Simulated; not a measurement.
The cost of calculations on C3H9BS3

C3H9BS3 (SMILES CSB(SC)SC) has 16 atoms, and is taken here as neutral and with spin multiplicity 1. A run at the CCSD(T)/def2-TZVPP level (376 basis functions) took 24 s, on one NVIDIA H100 GPU and 2 threads of an AMD EPYC 7R13 (Zen 3).

Neighbour distances: C–S 1.81 Å, B–S 1.80 to 1.81 Å, C–H 1.09 Å. Single points, computed with an electronic-structure code.

Method     Basis                       Energy (hartree)  Correlation energy (hartree)  HOMO–LUMO gap (eV)  Wall time  Hardware                                            Notes
LDA        def2-TZVPP (376 functions)  −1333.81330       –                             3.96                18 s       1 × NVIDIA H100 + 2 threads, AMD EPYC 7R13 (Zen 3)
revPBE-D4  def2-TZVPP (376 functions)  −1339.12478       –                             4.09                16 s       1 × NVIDIA H100 + 2 threads, AMD EPYC 7R13 (Zen 3)
B97M-V     def2-TZVPP (376 functions)  −1339.05249       –                             4.67                16 s       1 × NVIDIA H100 + 2 threads, AMD EPYC 7R13 (Zen 3)
r²SCAN     6-31++G** (192 functions)   −1339.03317       –                             –                   20 s       2 threads, AMD EPYC 7R13 (Zen 3)                    density fitting
HSE06-D4   def2-TZVPP (376 functions)  −1338.72136       –                             5.25                16 s       1 × NVIDIA H100 + 2 threads, AMD EPYC 7R13 (Zen 3)
PBE0-D4    def2-TZVPP (376 functions)  −1338.75372       –                             6.02                18 s       1 × NVIDIA H100 + 2 threads, AMD EPYC 7R13 (Zen 3)
ωB97X-V    def2-TZVPP (376 functions)  −1339.11736       –                             10.37               17 s       1 × NVIDIA H100 + 2 threads, AMD EPYC 7R13 (Zen 3)
PBE-QIDH   def2-TZVPP (376 functions)  −1338.46284       –                             –                   16 s       1 × NVIDIA H100 + 2 threads, AMD EPYC 7R13 (Zen 3)  19 frozen orbitals
MP2        def2-QZVPP (708 functions)  −1337.57277       −1.25114                      –                   24 s       1 × NVIDIA H100 + 2 threads, AMD EPYC 7R13 (Zen 3)  19 frozen orbitals
CCSD(T)    def2-TZVPP (376 functions)  −1337.58309       −1.30129                      –                   24 s       1 × NVIDIA H100 + 2 threads, AMD EPYC 7R13 (Zen 3)  19 frozen orbitals

No ratio to LDA/def2-TZVPP is drawn for the higher levels, because of different hardware or settings or a GPU on a shared host. A busy host probably lengthened several of these runs.

The CCSD(T)/def2-TZVPP run was launched with:
    dft run in.yaml --threads 2 --pin off --events-out ev --progress --plain --max-ram 32768MiB --backend cuda --devices 0, --max-vram 18GiB

Times are wall-clock times, each measured once on a host shared with other jobs, which makes it rough. Other jobs may have used the GPU too. The program was a development build of December 2026, and later builds may differ in speed. Unless noted, its times include a search for a lower state from other starts. The results hold for the settings shown, and need not be converged.
